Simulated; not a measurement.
# Ge2S3 at 7 levels of theory: results, times and hardware

Ge2S3 has 5 atoms, and is taken here as neutral and with spin multiplicity 1. A run at the CCSD(T)/def2-TZVP level (207 basis functions) took 1.8 min, on 4 threads of an Arm Neoverse V2, building on an earlier run. Every run below took under five minutes.

Neighbour distances: Ge–S 2.19 to 2.51 Å, S–S 2.13 Å. Single points, computed with an electronic-structure code. Settings: def2-TZVP (207 functions); no search from other starts; started from an earlier run. Each run used 4 threads of an Arm Neoverse V2.

| Method | Energy (hartree) | Correlation energy (hartree) | HOMO–LUMO gap (eV) | Dipole (D) | Wall time | Notes |
| --- | --- | --- | --- | --- | --- | --- |
| PBE-D4 | −5347.63389 | – | 2.04 | 1.21 | 2.5 s | also forces |
| r²SCAN-D4 | −5348.64378 | – | 2.28 | – | 5.5 s |  |
| HSE06-D4 | −5347.79336 | – | 3.03 | – | 4.2 s |  |
| PBE0-D4 | −5347.81281 | – | 3.78 | – | 4.9 s |  |
| ωB97X-V | −5348.15321 | – | 7.86 | – | 10 s |  |
| RPA@PBE | −5344.87806 | −1.52250 | – | – | 5.5 s | 33 frozen orbitals |
| CCSD(T) | −5344.50530 | −1.05246 | – | – | 1.8 min | 33 frozen orbitals |

No ratio to PBE-D4 is drawn for the higher levels, since the runs differ in settings.

The CCSD(T) run was launched with `dft run in.yaml --threads 4 --pin off --events-out ev --progress --plain --max-ram 4787MiB`.

Times are wall-clock times, each measured once on a host shared with other jobs, which makes it rough. The program was a development build of December 2026, and later builds may differ in speed. The results hold for the settings shown, and need not be converged.
